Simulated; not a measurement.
# C2H8OSi2 at 11 levels of theory: results, times and hardware

C2H8OSi2 (SMILES C[SiH2]C(=O)[SiH3]) has 13 atoms, and is taken here as neutral and with spin multiplicity 1. A run at the CCSD(T)/def2-TZVPP level (289 basis functions) finished in 3.7 min, on 4 threads of an Arm Neoverse V2.

Neighbour distances: Si–C 1.86 to 1.94 Å, C–O 1.21 Å, Si–H 1.48 to 1.49 Å, C–H 1.09 Å. Single points, run with an electronic-structure code. Hardware for each run: 4 threads of an Arm Neoverse V2.

| Method | Basis | Energy (hartree) | Correlation energy (hartree) | HOMO–LUMO gap (eV) | Dipole (D) | Wall time | Notes |
| --- | --- | --- | --- | --- | --- | --- | --- |
| BLYP-D4 | def2-TZVPP (289 functions) | −735.24947 | – | 2.21 | – | 2.2 s |  |
| revPBE-D4 | def2-TZVPP (289 functions) | −735.15021 | – | 2.17 | – | 2.2 s |  |
| B97M-V | def2-TZVPP (289 functions) | −735.11778 | – | 2.70 | – | 9.5 s |  |
| r²SCAN-D4 | def2-TZVPP (289 functions) | −735.14830 | – | 2.51 | 1.48 | 5.5 s | also forces |
| HSE06-D4 | def2-TZVPP (289 functions) | −734.84570 | – | 3.79 | – | 3.5 s |  |
| PBE0-D4 | def2-TZVPP (289 functions) | −734.86799 | – | 4.58 | – | 3.2 s |  |
| r²SCAN0-D4 | def2-TZVPP (289 functions) | −735.11922 | – | 4.81 | – | 5.5 s |  |
| B2PLYP | def2-TZVPP (289 functions) | −734.92003 | – | – | – | 6.5 s | 13 frozen orbitals |
| MP2 | def2-QZVPP (551 functions) | −734.07733 | −0.87084 | – | – | 29 s | 13 frozen orbitals |
| RPA@PBE | def2-TZVPP (289 functions) | −734.52123 | −1.41150 | – | – | 6.5 s | 13 frozen orbitals |
| CCSD(T) | def2-TZVPP (289 functions) | −734.08748 | −0.90620 | – | – | 3.7 min | 13 frozen orbitals |

At the same numerical settings on the same kind of machine, B2PLYP/def2-TZVPP took about 2.9 times as long as BLYP-D4/def2-TZVPP, RPA@PBE/def2-TZVPP about 2.9 times and CCSD(T)/def2-TZVPP about 100 times. No ratio to BLYP-D4/def2-TZVPP is drawn for r²SCAN-D4/def2-TZVPP or MP2/def2-QZVPP, since the runs differ in settings.

The CCSD(T)/def2-TZVPP run was launched with `dft run in.yaml --threads 4 --pin off --events-out ev --progress --plain --max-ram 10444MiB`.

Times are wall-clock times, each measured once on a host shared with other jobs, which makes it rough. The program was a development build of December 2026, and later builds may differ in speed. Unless noted, its times include a search for a lower state from other starts. The results hold for the settings shown, and need not be converged.
